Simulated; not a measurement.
# The cost of calculations on Pt2Si2

Pt2Si2 has 4 atoms, and is taken here with a charge of +1 and with spin multiplicity 2. A run at the PBE0-D4/def2-TZVP level (154 basis functions) finished in 4.2 s, on 4 threads of an Arm Neoverse V2, building on an earlier run. Every run below took under ten seconds.

Neighbour distances: Pt–Pt 3.33 Å, Pt–Si 2.26 Å, Si–Si 2.76 Å. Single points, run with an electronic-structure code. Settings: def2-TZVP (154 functions); unrestricted; no search from other starts; core potential; started from an earlier run. Each run used 4 threads of an Arm Neoverse V2.

| Method | Energy (hartree) | Wall time |
| --- | --- | --- |
| PBE-D4 | −817.34973 | 3.2 s |
| r²SCAN-D4 | −817.57957 | 9.0 s |
| PBE0-D4 | −817.25971 | 4.2 s |

No ratio to PBE-D4 is drawn for r²SCAN-D4 or PBE0-D4, because of a start from an earlier run.

The PBE0-D4 run was launched with `dft run in.yaml --threads 4 --pin off --events-out ev --progress --plain --max-ram 3916MiB`.

Times are wall-clock times, each measured once on a shared host, where other jobs can slow it. The times of the program are those of a development build of December 2026. The results hold for the settings shown, and need not be converged.
